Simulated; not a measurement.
# What r²SCAN and CCSD(T) cost for C2H7GeNO2

C2H7GeNO2 (SMILES CO[C](=O)[GeH2][NH2]) has 13 atoms, and is taken here as neutral and with spin multiplicity 1. A run at the CCSD(T)/def2-SVP level (137 basis functions) finished in 28 s, on 4 threads of an Arm Neoverse V1.

Neighbour distances include: Ge–N 1.84 Å, Ge–C 2.00 Å, C–O 1.21 to 1.44 Å, Ge–H 1.53 Å. Single points, run with an electronic-structure code. Each one ran with 4 threads of an Arm Neoverse V1.
- MP2 (def2-TZVPP, 301 functions; 14 frozen orbitals): 6.6 s; energy −2360.74997 hartree, correlation energy −1.26916 hartree
- CCSD(T) (def2-SVP, 137 functions; 14 frozen orbitals): 28 s; energy −2359.98256 hartree, correlation energy −1.10751 hartree

No ratio is drawn from the two times, since the runs differ in settings.

Another geometry was used too. Neighbour distances include: Ge–N 1.82 Å, Ge–C 1.99 Å, C–O 1.20 to 1.43 Å, Ge–H 1.50 to 1.52 Å. Single point, computed with an electronic-structure code. Settings: def2-SVP (137 functions); no search from other starts. r²SCAN-D4 took 1.8 s on 4 threads of an Arm Neoverse V1. Result: energy −2361.99581 hartree.

The CCSD(T)/def2-SVP run was launched with `dft run input.yaml --threads 4 --pin off --max-ram 7830MiB --events-out events.jsonl --progress --plain --runs-dir runs`.

Each time is the wall time of a single run on a shared host, where other jobs can slow it. The times of the program are those of a development build of December 2026. Unless noted, its times include a search for a lower state from other starts. Results belong to these settings; their convergence is not shown here.
